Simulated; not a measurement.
# CH5GeInO: results and run times by method

CH5GeInO has 9 atoms, and is taken here as neutral and with spin multiplicity 1. A run at the CCSD(T)/def2-SVP level (111 basis functions) needed 22 s, on 2 threads of an Intel Xeon at 2.7 GHz.

Neighbour distances include: In–O 2.03 Å, Ge–O 1.77 Å, Ge–C 1.96 Å, Ge–H 1.55 Å. Single points, computed with an electronic-structure code. Settings: core potential. Each run used 2 threads of an Intel Xeon at 2.7 GHz.

| Method | Basis | Energy (hartree) | Correlation energy (hartree) | HOMO–LUMO gap (eV) | Dipole (D) | Wall time | Notes |
| --- | --- | --- | --- | --- | --- | --- | --- |
| PBE0 | def2-TZVPD (232 functions) | −2383.19880 | – | 5.92 | 1.96 | 11 s | also forces |
| MP2 | def2-TZVPP (230 functions) | −2381.28992 | −0.94878 | – | – | 8.7 s | 15 frozen orbitals |
| CCSD(T) | def2-SVP (111 functions) | −2380.61524 | −0.68408 | – | – | 22 s | 15 frozen orbitals |

No ratio to PBE0/def2-TZVPD is drawn for MP2/def2-TZVPP or CCSD(T)/def2-SVP, since the runs differ in settings.

Another geometry was used too. Neighbour distances include: In–O 2.01 Å, Ge–O 1.72 Å, Ge–C 1.97 Å, Ge–H 1.52 Å. Single point, run with an electronic-structure code. Settings: def2-SVP (111 functions); no search from other starts; core potential. r²SCAN-D4 took 1.8 s on 2 threads of an Intel Xeon at 2.7 GHz. Result: energy −2383.18669 hartree.

The CCSD(T)/def2-SVP run was launched with `dft run input.yaml --threads 2 --pin off --max-ram 4350MiB --events-out events.jsonl --progress --plain --runs-dir runs`.

Times are wall-clock times, each measured once on a host shared with other jobs, which makes it rough. The times of the program are those of a development build of December 2026. Unless noted, its times include a search for a lower state from other starts. The results hold for the settings shown, and need not be converged.
